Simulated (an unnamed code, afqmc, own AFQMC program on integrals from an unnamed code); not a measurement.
# WHCl2: results and run times by method

WHCl2 has 4 atoms, and is taken here as neutral and with spin multiplicity 4, which need not be its ground state. A run at the CCSDT(Q)/def2-SVP level (73 basis functions) finished in 51 s in the unnamed code, on one NVIDIA H100 GPU and 2 threads of an AMD EPYC 7R13 (Zen 3).

Neighbour distances: W–Cl 2.23 Å, W–H 1.70 Å. Single points, run with the unnamed code. Settings: def2-SVP (73 functions); unrestricted; core potential.

| Method | Energy (hartree) | Correlation energy (hartree) | Dipole (D) | Wall time | Hardware | Notes |
| --- | --- | --- | --- | --- | --- | --- |
| PBE | −987.48556 | – | – | 8.5 s | 1 thread, AMD EPYC 7R13 (Zen 3) |  |
| revPBE | −987.73023 | – | – | 4.9 s | 1 thread, AMD EPYC 7R13 (Zen 3) |  |
| r²SCAN | −987.81226 | – | 0.59 | 16 s | 1 thread, AMD EPYC 7R13 (Zen 3) | also forces |
| HF | −985.75694 | – | – | 3.2 s | 1 thread, AMD EPYC 7R13 (Zen 3) |  |
| B3LYP | −987.87777 | – | – | 5.5 s | 1 thread, AMD EPYC 7R13 (Zen 3) |  |
| PBE0 | −987.51538 | – | 0.63 | 6.5 s | 1 thread, AMD EPYC 7R13 (Zen 3) | also forces |
| ωB97M-V | −987.68674 | – | 0.65 | 30 s | 1 thread, AMD EPYC 7R13 (Zen 3) | also forces |
| B2PLYP | −987.32022 | – | – | 6.5 s | 1 thread, AMD EPYC 7R13 (Zen 3) | 14 frozen orbitals |
| RPA@PBE | −986.36395 | −0.65734 | – | 11 s | 1 thread, AMD EPYC 7R13 (Zen 3) | 14 frozen orbitals |
| CCSD(T) | −986.18498 | −0.42804 | – | 48 s | 1 thread, AMD EPYC 7R13 (Zen 3) | 14 frozen orbitals; also forces |
| CCSDT(Q) | −986.18711 | −0.43016 | – | 51 s | 1 × NVIDIA H100 + 2 threads, AMD EPYC 7R13 (Zen 3) | 14 frozen orbitals |

No ratio to PBE is drawn for the higher levels, because of different hardware or settings or searches for a lower state. CCSDT(Q) lies 2.13 millihartree below CCSD(T).

Another geometry was used too. Neighbour distances: W–Cl 2.25 Å, W–H 1.72 Å. Single point, computed with afqmc (an in-house AFQMC program). Settings: def2-SVP (73 functions); unrestricted; 21 correlated electrons; integrals made beforehand. AFQMC/HF (phaseless, with the HF trial state; statistical error 1.27 millihartree) result: energy −986.19188 hartree.

The CCSDT(Q) run was launched with `dft run in.yaml --threads 2 --pin off --events-out ev --progress --plain --max-ram 24576MiB --backend cuda --devices 0, --max-vram 18GiB`.

Each time is the wall time of a single run on a host shared with other jobs, which makes it rough. Other jobs may have used the GPU too. The unnamed code was a development build of December 2026, and later builds may differ in speed. Unless noted, its times include a search for a lower state from other starts. The results hold for the settings shown, and need not be converged.
